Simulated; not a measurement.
# How long does r²SCAN take for IrRh5?

The system is a crystal of composition IrRh5. A run at the r²SCAN level (6 atoms, 12×12×8 k mesh) finished in 44 s, on 4 threads of an Intel Xeon Gold 6455B (Sapphire Rapids). Every run below took under a minute.

Cell: 6 atoms, space group P-62m, edges of 4.722, 4.722 and 4.401 Å, angles of 90°, 90° and 120°, 14.16 Å³ per atom. Single points with forces and stress, run with an electronic-structure code. Settings: no spin polarisation. Each one ran with 4 threads of an Intel Xeon Gold 6455B (Sapphire Rapids).

| Method | Basis | k mesh | Gap (eV) | Pressure (GPa) | Largest force (eV/Å) | Wall time | Notes |
| --- | --- | --- | --- | --- | --- | --- | --- |
| LDA | PAW, 420 eV | 12×12×8 | none | −16.4 | 0.036 | 29 s | also bands on a path, DOS, Bader charges, populations and fields on a grid |
| PBE | PAW, 420 eV | 6×6×4 | none | −0.5 | 0.080 | 1.2 s |  |
| r²SCAN | PAW, 500 eV | 12×12×8 | none | −6.5 | 0.037 | 44 s | also bands on a path, DOS, Bader charges, populations and fields on a grid |

No ratio to PBE is drawn for r²SCAN, since the runs differ in settings.

The r²SCAN run was launched with `dft run input.yaml --threads 4 --pin off --max-ram 8192MiB --backend cpu --events-out ev --progress --plain --runs-dir out`.

Times are wall-clock times, each measured once on a host shared with other jobs, which makes it rough. The times of the program are those of a development build of December 2026. The results hold for the settings shown, and need not be converged.
